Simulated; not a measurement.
The cost of calculations on CH2BFI

CH2BFI (SMILES FC[B+]I) has 6 atoms, and is taken here with a charge of +1 and with spin multiplicity 1. A run at the CCSD(T)/def2-TZVP level (155 basis functions) took 1.9 min, on 1 thread of an Arm Neoverse V1. Every run below took under five minutes.

Neighbour distances: B–I 1.96 Å, C–F 1.37 Å, B–C 1.52 Å, C–H 1.11 Å. Single points, run with an electronic-structure code. Each run used 1 thread of an Arm Neoverse V1.

Method     Basis                    Energy (hartree)  Wall time  Notes
r²SCAN-D4  def2-SVP (78 functions)  −461.27319        2.1 s      no search from other starts; core potential
HF         STO-3G (44 functions)    −7011.42571       0.46 s

No cost ratio is given, since the runs differ in settings.

Another geometry was used too. Neighbour distances: B–I 1.96 Å, C–F 1.37 Å, B–C 1.53 Å, C–H 1.11 Å. Single point, computed with an electronic-structure code. Settings: def2-TZVP (155 functions); core potential. CCSD(T) (7 frozen orbitals) took 1.9 min on 1 thread of an Arm Neoverse V1. Result: energy −460.57284 hartree, correlation energy −0.99563 hartree.

The CCSD(T)/def2-TZVP run was launched with:
    dft run input.yaml --threads 1 --pin off --max-ram 2610MiB --events-out events.jsonl --progress --plain --runs-dir runs

Times are wall-clock times, each measured once on a shared host, where other jobs can slow it. The times of the program are those of a development build of December 2026. Unless noted, its times include a search for a lower state from other starts. The results hold for the settings shown, and need not be converged.
